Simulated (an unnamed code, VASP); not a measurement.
# Pt5Al5: results and run times by method

The system is an interface cell of composition Pt5Al5. A relaxation of the atoms and part of the cell at the r²SCAN level (10 atoms, 12×12×2 k mesh) finished in 4.3 min in the unnamed code, on 2 threads of an Intel Xeon Platinum 8488C (Sapphire Rapids).

Cell: 10 atoms, edges of 2.770, 2.770 and 27.749 Å, angles of 60.1°, 60.1° and 90°. Single point with forces and stress, run with VASP 6.6.1. Settings: plane waves to 400 eV with PAW (Al, Pt); a 12×12×2 k mesh; no spin polarisation; PBEsol. Result: no gap, largest force 0.014 eV/Å.

Another structure of this composition, at the start: 10 atoms, edges of 2.823, 2.823 and 28.002 Å, angles of 59.7°, 59.7° and 90°. Relaxation of the atoms and part of the cell, run with the unnamed code. Further output: populations and fields on a grid. Settings: plane waves to 500 eV with PAW; a 12×12×2 k mesh; no spin polarisation. r²SCAN took 4.3 min on 2 threads of an Intel Xeon Platinum 8488C (Sapphire Rapids). Result: no gap.

The r²SCAN run was launched with `dft run input.yaml --threads 2 --pin off --max-ram 5120MiB --backend cpu --events-out ev --progress --plain --runs-dir out`.

Times are wall-clock times, each measured once on a shared host, where other jobs can slow it. The times of the unnamed code are those of a development build of December 2026. The results hold for the settings shown, and need not be converged.
